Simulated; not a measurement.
What LDA and CCSD(T) cost for C2H2N2O2

C2H2N2O2 has 8 atoms, and is taken here as neutral and with spin multiplicity 1. A run at the CCSD(T)/def2-TZVPP level (214 basis functions) took 95 s, on 2 threads of an Intel Xeon Platinum 8581C (Emerald Rapids). Every run below took under five minutes.

Neighbour distances: C–O 1.16 to 1.20 Å, C–N 1.21 to 1.42 Å, N–H 1.00 Å. Single points, computed with an electronic-structure code. Hardware for each run: 2 threads of an Intel Xeon Platinum 8581C (Emerald Rapids).

Method     Basis                       Energy (hartree)  Correlation energy (hartree)  HOMO–LUMO gap (eV)  Dipole (D)  Wall time  Notes
LDA        def2-TZVPP (214 functions)  −334.91459        –                             5.21                –           1.0 s
revPBE-D4  def2-TZVPP (214 functions)  −337.46950        –                             5.31                –           1.5 s
B97M-V     def2-TZVPP (214 functions)  −337.47917        –                             6.13                –           4.6 s
r²SCAN-D4  def2-TZVPP (214 functions)  −337.37135        –                             5.86                3.84        2.9 s      also forces
HSE06-D4   def2-TZVPP (214 functions)  −337.15541        –                             7.16                –           2.5 s
LC-ωPBE    def2-TZVPP (214 functions)  −337.31513        –                             13.10               –           2.0 s
PBE0-D4    def2-TZVPP (214 functions)  −337.17124        –                             7.96                –           2.1 s
B2PLYP     def2-TZVPP (214 functions)  −337.30196        –                             –                   –           4.5 s      6 frozen orbitals
MP2        def2-QZVPP (402 functions)  −336.94751        −1.23509                      –                   –           16 s       6 frozen orbitals
RPA@PBE    def2-TZVPP (214 functions)  −337.36638        −1.74314                      –                   –           4.9 s      6 frozen orbitals
CCSD(T)    def2-TZVPP (214 functions)  −336.90088        −1.20293                      –                   –           95 s       6 frozen orbitals

On like hardware and at like settings, B2PLYP/def2-TZVPP took about 4.5 times as long as LDA/def2-TZVPP, RPA@PBE/def2-TZVPP about 4.9 times and CCSD(T)/def2-TZVPP about 95 times. No ratio to LDA/def2-TZVPP is drawn for r²SCAN-D4/def2-TZVPP or MP2/def2-QZVPP, since the runs differ in settings.

The CCSD(T)/def2-TZVPP run was launched with:
    dft run in.yaml --threads 2 --pin off --events-out ev --progress --plain --max-ram 4352MiB

Each time is the wall time of a single run on a host shared with other jobs, which makes it rough. The program was a development build of December 2026, and later builds may differ in speed. Unless noted, its times include a search for a lower state from other starts. The results hold for the settings shown, and need not be converged.
